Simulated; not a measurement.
How long does CCSD(T) take for ZrSiH4O4I4?

ZrSiH4O4I4 has 14 atoms, and is taken here as neutral and with spin multiplicity 1. A run at the CCSD(T)/def2-SVP level (204 basis functions) finished in 12 s, on one NVIDIA H100 GPU and 4 threads of an AMD EPYC 7R13 (Zen 3). Every run below took under a minute.

Neighbour distances include: Zr–I 2.86 Å, Si–I 2.42 to 2.44 Å, Zr–O 1.90 to 2.42 Å, Si–O 1.68 Å. Single points, computed with an electronic-structure code. Settings: core potential. Each run used one NVIDIA H100 GPU and 4 threads of an AMD EPYC 7R13 (Zen 3).

Method     Basis                     Energy (hartree)  Dipole (D)  Wall time  Notes
LDA        def2-TZVPP                −1826.26449       3.49        4.5 s      also forces
PBE-D4     def2-TZVPP                −1830.83948       3.50        4.3 s      also forces
B97M-V     def2-TZVPP                −1831.09517       3.49        5.4 s      also forces
r²SCAN-D4  def2-TZVPP                −1831.64661       3.57        6.0 s      also forces
B3LYP-D4   def2-TZVPP                −1831.76188       3.52        4.2 s      also forces
PBE0-D4    def2-TZVPP                −1830.93430       3.52        4.8 s      also forces
ωB97M-V    def2-TZVPP                −1831.06649       3.64        7.1 s      also forces
B2PLYP     def2-TZVPP                −1830.25336       –           6.4 s
MP2        def2-TZVPP                −1827.94901       –           5.3 s
CCSD(T)    def2-SVP (204 functions)  −1825.63260       –           12 s

No ratio to PBE-D4/def2-TZVPP is drawn for the higher levels, because of different settings or a GPU on a shared host.

Times are wall-clock times, each measured once on a shared host, where other jobs can slow it. Other jobs may have used the GPU too. The times of the program are those of a development build of December 2026. Unless noted, its times include a search for a lower state from other starts. Results belong to these settings; their convergence is not shown here.
